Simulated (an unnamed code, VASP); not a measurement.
# What r²SCAN cost for BaTl2I4

The system is a crystal of composition BaTl2I4. A relaxation of cell and atoms at the r²SCAN+rVV10 level (7 atoms, 4×4×4 k mesh) needed 79 s in the unnamed code, on 4 threads of an Arm Neoverse V1.

Starting cell: 7 atoms, space group I-4, edges of 7.275 Å, angles of 109°, 109° and 110.3°, 42.33 Å³ per atom. Relaxation of cell and atoms, run with the unnamed code. Settings: plane waves to 500 eV with PAW; a 4×4×4 k mesh; no spin polarisation. r²SCAN+rVV10 took 79 s on 4 threads of an Arm Neoverse V1. Result: relaxed volume 43.42 Å³/atom, gap 2.17 eV.

Another cell: 7 atoms, edges of 7.103, 7.105 and 7.106 Å, angles of 110.3°, 109° and 109.1°, 39.42 Å³ per atom. Single point with forces, stress and fields on a grid, computed with VASP 6.6.1. Settings: plane waves to 500 eV with PAW (Ba_sv, I, Tl_d); a 4×4×4 k mesh; no spin polarisation; PBEsol. Result: gap 1.40 eV, pressure 0.1 GPa, largest force 0.009 eV/Å.

The r²SCAN+rVV10 run was launched with `dft run input.yaml --threads 4 --pin off --max-ram 4608MiB --backend cpu --events-out ev --progress --plain --runs-dir out`.

Times are wall-clock times, each measured once on a host shared with other jobs, which makes it rough. The times of the unnamed code are those of a development build of December 2026. Gaps are read on the k mesh, which can miss the band edges. Results belong to these settings; their convergence is not shown here.
